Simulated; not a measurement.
# CH3BSi2 at 6 levels of theory: results, times and hardware

CH3BSi2 has 7 atoms, and is taken here as neutral and with spin multiplicity 1. A run at the CCSD(T)/def2-TZVPP level (188 basis functions) took 52 s, on 2 threads of an Arm Neoverse N1. Every run below took under a minute.

Neighbour distances include: Si–Si 2.45 Å, Si–C 1.70 to 1.87 Å, B–Si 2.27 Å, B–C 1.55 Å. Single points, computed with an electronic-structure code. Settings: def2-TZVPP (188 functions). Hardware for each run: 2 threads of an Arm Neoverse N1.
- PBE-D4: 3.6 s; energy −643.30487 hartree
- r²SCAN-D4: 8.5 s; energy −643.58792 hartree
- B3LYP-D4: 4.7 s; energy −643.73664 hartree
- PBE0-D4: 4.9 s; energy −643.35917 hartree, HOMO–LUMO gap 4.90 eV
- ωB97M-V: 16 s; energy −643.61677 hartree
- CCSD(T) (12 frozen orbitals): 52 s; energy −642.62787 hartree, correlation energy −0.55166 hartree

At the same numerical settings on the same kind of machine, r²SCAN-D4 took about 2.4 times as long as PBE-D4, ωB97M-V about 4.5 times and CCSD(T) about 14 times.

The CCSD(T) run was launched with `dft run in.yaml --threads 2 --pin off --events-out ev --progress --plain --max-ram 4352MiB`.

Times are wall-clock times, each measured once on a shared host, where other jobs can slow it. The times of the program are those of a development build of December 2026. Unless noted, its times include a search for a lower state from other starts. Results belong to these settings; their convergence is not shown here.
